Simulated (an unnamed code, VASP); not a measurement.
# Ca2O2: results and run times by method

The system is an interface cell of composition Ca2O2. A run at the HSE06 level (4 atoms, 4×4×2 k mesh) finished in 3.3 s in the unnamed code, on one NVIDIA GB300 GPU and 8 threads of an Arm Neoverse V2.

Cell: 4 atoms, edges of 3.371, 3.371 and 4.768 Å, angles of 90°. Single points with forces, populations and analysis of states, computed with the unnamed code. Settings: a 4×4×2 k mesh; no spin polarisation. Each run used one NVIDIA GB300 GPU and 8 threads of an Arm Neoverse V2.

| Method | Basis | Gap (eV) | Wall time |
| --- | --- | --- | --- |
| r²SCAN | PAW, 500 eV | 4.17 | 1.6 s |
| HSE06 | PAW, 420 eV | 5.30 | 3.3 s |

No cost ratio is given, since the runs differ in settings.

The cell is the same as above. Single point with forces, stress and fields on a grid, run with VASP 6.6.1. Settings: plane waves to 520 eV with PAW (Ca_sv, O); a 6×6×4 k mesh; no spin polarisation. PBEsol result: gap 3.52 eV.

The HSE06 run was launched with `dft run in.yaml --threads 8 --pin off --max-ram 76000MiB --runs-dir r --events-out ev --progress --plain --backend cuda --devices 0,`.

Each time is the wall time of a single run on a host shared with other jobs, which makes it rough. Other jobs may have used the GPU too. The unnamed code was a development build of December 2026, and later builds may differ in speed. Gaps lie between the cell's highest filled and lowest empty level on the k mesh. Results belong to these settings; their convergence is not shown here.
